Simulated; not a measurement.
The cost of calculations on CH3BClFOSi

CH3BClFOSi (SMILES F[SiH](Cl)C1BO1) has 9 atoms, and is taken here as neutral and with spin multiplicity 1. A run at the CCSD(T)/def2-TZVPP level (250 basis functions) took 2.9 min, on 4 threads of an Arm Neoverse V2. Every run below took under five minutes.

Neighbour distances include: Si–Cl 2.04 Å, Si–F 1.59 Å, Si–C 1.84 Å, C–O 1.52 Å. Single points, computed with an electronic-structure code. Each run used 4 threads of an Arm Neoverse V2.

Method     Basis                       Energy (hartree)  Correlation energy (hartree)  HOMO–LUMO gap (eV)  Dipole (D)  Wall time  Notes
PBE-D4     def2-TZVPP (250 functions)  −989.15946        –                             5.36                1.85        2.5 s      also forces
r²SCAN-D4  def2-TZVPP (250 functions)  −989.58642        –                             6.00                1.95        5.0 s      also forces
PBE0-D4    def2-TZVPP (250 functions)  −989.23030        –                             7.72                –           3.3 s
ωB97M-V    def2-TZVPP (250 functions)  −989.64654        –                             11.93               2.00        12 s       also forces
ωB97X-V    def2-TZVPP (250 functions)  −989.56722        –                             12.33               –           8.0 s
B2PLYP     def2-TZVPP (250 functions)  −989.34877        –                             –                   –           6.0 s      14 frozen orbitals
MP2        def2-QZVPP (458 functions)  −988.43404        −1.12967                      –                   –           20 s       14 frozen orbitals
CCSD(T)    def2-TZVPP (250 functions)  −988.39076        −1.11965                      –                   –           2.9 min    14 frozen orbitals

At the same numerical settings on the same kind of machine, r²SCAN-D4/def2-TZVPP took about 2.0 times as long as PBE-D4/def2-TZVPP, and ωB97M-V/def2-TZVPP about 4.7 times. No ratio to PBE-D4/def2-TZVPP is drawn for the other higher levels, since the runs differ in settings.

The CCSD(T)/def2-TZVPP run was launched with:
    dft run in.yaml --threads 4 --pin off --events-out ev --progress --plain --max-ram 10444MiB

Times are wall-clock times, each measured once on a host shared with other jobs, which makes it rough. The program was a development build of December 2026, and later builds may differ in speed. Unless noted, its times include a search for a lower state from other starts. The results hold for the settings shown, and need not be converged.
